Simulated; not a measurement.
# What PBE and r²SCAN cost for Hf31H2O64

The system is a supercell of composition Hf31H2O64. A run at the r²SCAN level (97 atoms, 1×1×1 k mesh) finished in 4.9 s, on one NVIDIA H100 GPU and 4 threads of an AMD EPYC 7R13 (Zen 3). Every run below took under ten seconds.

Cell: 97 atoms, edges of 10.323, 10.425 and 10.705 Å, angles of 90°, 99.7° and 90°, 11.71 Å³ per atom. Single points with forces, computed with an electronic-structure code. Settings: a 1×1×1 k mesh; no spin polarisation. Each one ran with one NVIDIA H100 GPU and 4 threads of an AMD EPYC 7R13 (Zen 3).

| Method | Basis | Gap (eV) | Largest force (eV/Å) | Wall time | Notes |
| --- | --- | --- | --- | --- | --- |
| PBE | PAW (an earlier set), 420 eV | 0.07 | 0.023 | 2.4 s | started from an earlier run |
| r²SCAN | PAW (an earlier set), 500 eV | 0.07 | 0.431 | 4.9 s |  |

No cost ratio is given, since the runs differ in settings.

Times are wall-clock times, each measured once on a shared host, where other jobs can slow it. Other jobs may have used the GPU too. The times of the program are those of a development build of December 2026. Gaps lie between the cell's highest filled and lowest empty level on the k mesh. The results hold for the settings shown, and need not be converged.
